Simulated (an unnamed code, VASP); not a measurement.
# Timings for ScRh3P4: r²SCAN

The system is a crystal of composition ScRh3P4. A relaxation of cell and atoms at the r²SCAN+rVV10 level (8 atoms, 4×6×4 k mesh) needed 2.8 min in the unnamed code, on 4 threads of an Arm Neoverse V2.

Starting cell: 8 atoms, space group Pm, edges of 5.544, 3.521 and 6.003 Å, angles of 90°, 91.5° and 90°, 14.64 Å³ per atom. Relaxation of cell and atoms, computed with the unnamed code. Settings: plane waves to 500 eV with PAW; a 4×6×4 k mesh; no spin polarisation. r²SCAN+rVV10 took 2.8 min on 4 threads of an Arm Neoverse V2. Result: relaxed volume 15.00 Å³/atom, no gap.

The cell is the same as at the start above. Single point with forces and stress, computed with VASP 6.6.1. Settings: plane waves to 520 eV with PAW (P, Rh_pv, Sc_sv); a 4×6×4 k mesh; no spin polarisation; PBEsol. Result: no gap, pressure 0.1 GPa, largest force 0.023 eV/Å.

The r²SCAN+rVV10 run was launched with `dft run input.yaml --threads 4 --pin off --max-ram 4608MiB --backend cpu --events-out ev --progress --plain --runs-dir out`.

Each time is the wall time of a single run on a shared host, where other jobs can slow it. The unnamed code was a development build of December 2026, and later builds may differ in speed. The results hold for the settings shown, and need not be converged.
